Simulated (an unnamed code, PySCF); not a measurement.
# C3H10SSi2: results and run times by method

C3H10SSi2 (SMILES [SiH3]S[SiH2]C1CC1) has 16 atoms, and is taken here as neutral and with spin multiplicity 1. A run at the CCSD(T)/def2-SVP level (146 basis functions) finished in 33 s in the unnamed code, on 2 threads of an Intel Xeon at 2.7 GHz.

Neighbour distances include: Si–S 2.15 to 2.17 Å, Si–C 1.86 Å, C–C 1.50 to 1.52 Å, Si–H 1.49 to 1.50 Å. Single points, computed with the unnamed code. Hardware for each run: 2 threads of an Intel Xeon at 2.7 GHz.
- MP2 (def2-TZVPP, 359 functions; 18 frozen orbitals): 22 s; energy −1095.85867 hartree, correlation energy −0.93592 hartree
- CCSD(T) (def2-SVP, 146 functions; 18 frozen orbitals): 33 s; energy −1095.30750 hartree, correlation energy −0.85546 hartree

No ratio is drawn from the two times, since the runs differ in settings.

Another geometry was used too. Neighbour distances include: Si–S 2.14 to 2.15 Å, Si–C 1.87 Å, C–C 1.49 to 1.50 Å, Si–H 1.45 to 1.46 Å. NMR calculation, computed with PySCF 2.14.0 (with in-house routines). Settings: 6-311G** (192 functions); density fitting; WP04. Result: mean C shielding 175.1 ppm, mean H shielding 30.11 ppm, HOMO–LUMO gap 6.51 eV.

Another geometry was used too. Neighbour distances include: Si–S 2.14 to 2.16 Å, Si–C 1.87 Å, C–C 1.49 to 1.51 Å, Si–H 1.45 to 1.46 Å. Single point, computed with the unnamed code. Settings: def2-SVP (146 functions); no search from other starts. r²SCAN-D4 took 2.8 s on 2 threads of an Intel Xeon at 2.7 GHz. Result: energy −1096.98321 hartree, HOMO–LUMO gap 5.92 eV.

The CCSD(T)/def2-SVP run was launched with `dft run input.yaml --threads 2 --pin off --max-ram 5220MiB --events-out events.jsonl --progress --plain --runs-dir runs`.

Each time is the wall time of a single run on a shared host, where other jobs can slow it. The times of the unnamed code are those of a development build of December 2026. Unless noted, its times include a search for a lower state from other starts. The results hold for the settings shown, and need not be converged.
